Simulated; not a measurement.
# C2H4AlLi at 6 levels of theory: results, times and hardware

C2H4AlLi has 8 atoms, and is taken here as neutral and with spin multiplicity 1. A run at the CCSD(T)/def2-TZVPP level (179 basis functions) needed 9.5 s, on 2 threads of an AMD EPYC 9B45 (Zen 5).

Neighbour distances include: Al–C 1.94 to 2.21 Å, C–C 1.34 Å, Li–C 1.91 Å, Al–H 1.60 Å. Single points, run with an electronic-structure code. Settings: def2-TZVPP (179 functions). Each run used 2 threads of an AMD EPYC 9B45 (Zen 5).
- PBE-D4: 0.75 s; energy −328.25582 hartree
- r²SCAN-D4: 1.4 s; energy −328.44253 hartree
- B3LYP-D4: 0.90 s; energy −328.56890 hartree
- PBE0-D4: 0.90 s; energy −328.29167 hartree, HOMO–LUMO gap 4.03 eV
- ωB97M-V: 3.1 s; energy −328.45834 hartree
- CCSD(T) (7 frozen orbitals): 9.5 s; energy −327.89407 hartree, correlation energy −0.50960 hartree

At the same numerical settings on the same kind of machine, ωB97M-V took about 2.1 times as long as r²SCAN-D4, and CCSD(T) about 6.6 times. No ratio to r²SCAN-D4 is drawn for B3LYP-D4 or PBE0-D4, because of a very short run.

The CCSD(T) run was launched with `dft run in.yaml --threads 2 --pin off --events-out ev --progress --plain --max-ram 4352MiB`.

Each time is the wall time of a single run on a shared host, where other jobs can slow it. The program was a development build of December 2026, and later builds may differ in speed. Unless noted, its times include a search for a lower state from other starts. Results belong to these settings; their convergence is not shown here.
